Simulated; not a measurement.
# How long does r²SCAN take for Li2PdIn?

The system is a crystal of composition Li2PdIn. A relaxation of cell and atoms at the r²SCAN level (4 atoms, 12×12×12 k mesh) needed 90 s, on 1 thread of an Arm Neoverse V2. Every run below took under five minutes.

Starting cell: 4 atoms, space group F-43m, edges of 4.488 Å, angles of 60°, 15.98 Å³ per atom. Relaxations of cell and atoms, computed with an electronic-structure code. Settings: a 12×12×12 k mesh; no spin polarisation. Each run used 1 thread of an Arm Neoverse V2.
- PBE (plane waves to 420 eV with PAW): 39 s; relaxed volume 16.47 Å³/atom, no gap
- r²SCAN (plane waves to 500 eV with PAW): 90 s; relaxed volume 16.04 Å³/atom, no gap

No cost ratio is given, since the runs differ in settings.

The r²SCAN run was launched with `dft run input.yaml --threads 1 --pin off --max-ram 2560MiB --backend cpu --events-out ev --progress --plain --runs-dir out`.

Times are wall-clock times, each measured once on a host shared with other jobs, which makes it rough. The times of the program are those of a development build of December 2026. Results belong to these settings; their convergence is not shown here.
